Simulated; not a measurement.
# The cost of calculations on In2GeO3

The system is a crystal of composition In2GeO3. A run at the r²SCAN level (12 atoms, 6×6×6 k mesh) finished in 93 s, on 1 thread of an Arm Neoverse V2. Every run below took under five minutes.

Starting cell: 12 atoms, space group Cmcm, edges of 6.939, 6.939 and 5.481 Å, angles of 90°, 90° and 48.3°, 16.42 Å³ per atom. Relaxation of cell and atoms, run with an electronic-structure code. Settings: plane waves to 420 eV with PAW; a 4×4×4 k mesh; no spin polarisation. PBE took 3.1 min on 1 thread of an Arm Neoverse V2. Result: relaxed volume 16.79 Å³/atom, no gap.

Another cell: 12 atoms, space group Cmcm, edges of 7.647, 7.647 and 5.455 Å, angles of 90°, 90° and 39.4°, 16.87 Å³ per atom. Single point with forces and stress, computed with an electronic-structure code. Settings: plane waves to 500 eV with PAW; a 6×6×6 k mesh; no spin polarisation. r²SCAN took 93 s on 1 thread of an Arm Neoverse V2. Result: no gap, pressure −4.6 GPa, largest force 0.453 eV/Å.

The r²SCAN run was launched with `dft run input.yaml --threads 1 --pin off --max-ram 2560MiB --backend cpu --events-out ev --progress --plain --runs-dir out`.

Times are wall-clock times, each measured once on a host shared with other jobs, which makes it rough. The program was a development build of December 2026, and later builds may differ in speed. The results hold for the settings shown, and need not be converged.
